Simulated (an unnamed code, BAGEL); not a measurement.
# What HF and r²SCAN0 cost for CH3AlF2

CH3AlF2 has 7 atoms, and is taken here as neutral and with spin multiplicity 3, which need not be its ground state. A run at the r²SCAN0-D4/aug-cc-pVDZ level (123 basis functions) took 9.0 s in the unnamed code, on 2 threads of an AMD EPYC 7B13 (Zen 3). Every run below took under ten seconds.

Neighbour distances include: Al–F 1.96 Å, Al–C 1.97 Å, C–F 1.33 to 1.55 Å, Al–H 1.58 Å. Single point with forces, computed with the unnamed code. Settings: aug-cc-pVDZ (123 functions); unrestricted. r²SCAN0-D4 took 9.0 s on 2 threads of an AMD EPYC 7B13 (Zen 3). Result: energy −481.65128 hartree, dipole 1.15 D.

The geometry is the same as above. Single point, run with BAGEL 1.2.2. Settings: def2-SVPD (114 functions); restricted open-shell; density fitting with qzvpp-jkfit. HF took 4.5 s on 1 thread of an Arm Neoverse V1. Result: energy −479.90172 hartree, dipole 1.77 D.

The r²SCAN0-D4/aug-cc-pVDZ run was launched with `dft run in.yaml --threads 2 --pin off --events-out ev --progress --plain --max-ram 4352MiB`.

Each time is the wall time of a single run on a shared host, where other jobs can slow it. The times of the unnamed code are those of a development build of December 2026. Unless noted, its times include a search for a lower state from other starts. Results belong to these settings; their convergence is not shown here.
